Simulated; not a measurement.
# What PBE and CCSD(T) cost for CuAl7

CuAl7 has 8 atoms, and is taken here as neutral and with spin multiplicity 1. A run at the CCSD(T)/def2-SVP level (157 basis functions) finished in 18 s, on 4 threads of an AMD EPYC 9R14 (Zen 4), building on an earlier run. Every run below took under a minute.

Neighbour distances: Cu–Al 2.47 to 2.74 Å, Al–Al 2.51 to 3.00 Å. Single points, run with an electronic-structure code. Settings: no search from other starts; started from an earlier run. Each run used 4 threads of an AMD EPYC 9R14 (Zen 4).
- PBE-D4 (def2-TZVP, 304 functions; also forces): 6.0 s; energy −3336.48184 hartree, HOMO–LUMO gap 0.53 eV, dipole 0.21 D
- r²SCAN-D4 (def2-TZVP, 304 functions): 11 s; energy −3337.42245 hartree, HOMO–LUMO gap 0.60 eV
- B3LYP-D4 (def2-TZVP, 304 functions): 10 s; energy −3337.78412 hartree, HOMO–LUMO gap 1.41 eV
- BHLYP-D4 (def2-TZVP, 304 functions): 12 s; energy −3337.49731 hartree, HOMO–LUMO gap 2.76 eV
- PBE0-D4 (def2-TZVP, 304 functions): 14 s; energy −3336.58477 hartree, HOMO–LUMO gap 1.62 eV
- CCSD(T) (def2-SVP, 157 functions; 44 frozen orbitals): 18 s; energy −3332.32377 hartree, correlation energy −0.87926 hartree

No ratio to PBE-D4/def2-TZVP is drawn for the higher levels, since the runs differ in settings. The T1 diagnostic reaches 0.047, so coupled cluster is less dependable here than usual.

The CCSD(T)/def2-SVP run was launched with `dft run in.yaml --threads 4 --pin off --events-out ev --progress --plain --max-ram 4787MiB`.

Times are wall-clock times, each measured once on a host shared with other jobs, which makes it rough. The times of the program are those of a development build of December 2026. The results hold for the settings shown, and need not be converged.
